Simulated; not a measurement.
# InBH3F at 8 levels of theory: results, times and hardware

InBH3F has 6 atoms, and is taken here with a charge of +1 and with spin multiplicity 2. A run at the CCSD(T)/def2-TZVPP level (154 basis functions) took 2.2 min, on 2 threads of an Intel Xeon Platinum 8375C (Ice Lake). Every run below took under five minutes.

Neighbour distances: In–F 1.97 Å, In–B 2.24 Å, In–H 1.71 Å, B–H 1.19 Å. Single points, computed with an electronic-structure code. Settings: unrestricted; core potential. Each run used 2 threads of an Intel Xeon Platinum 8375C (Ice Lake).

| Method | Basis | Energy (hartree) | Correlation energy (hartree) | Wall time | Notes |
| --- | --- | --- | --- | --- | --- |
| PBE-D4 | def2-TZVPP (154 functions) | −316.15892 | – | 4.1 s |  |
| r²SCAN-D4 | def2-TZVPP (154 functions) | −316.30590 | – | 7.5 s |  |
| B3LYP-D4 | def2-TZVPP (154 functions) | −316.37242 | – | 4.2 s |  |
| PBE0-D4 | def2-TZVPP (154 functions) | −316.15434 | – | 6.5 s |  |
| ωB97M-V | def2-TZVPP (154 functions) | −316.18307 | – | 15 s |  |
| B2PLYP | def2-TZVPP (154 functions) | −315.99237 | – | 11 s | 6 frozen orbitals |
| MP2 | def2-QZVPP (286 functions) | −315.60083 | −0.82760 | 72 s | 6 frozen orbitals |
| CCSD(T) | def2-TZVPP (154 functions) | −315.41325 | −0.64848 | 2.2 min | 6 frozen orbitals |

No ratio to PBE-D4/def2-TZVPP is drawn for the higher levels, because of different settings or searches for a lower state.

The CCSD(T)/def2-TZVPP run was launched with `dft run in.yaml --threads 2 --pin off --events-out ev --progress --plain --max-ram 4352MiB`.

Times are wall-clock times, each measured once on a shared host, where other jobs can slow it. The times of the program are those of a development build of December 2026. Unless noted, its times include a search for a lower state from other starts. Results belong to these settings; their convergence is not shown here.
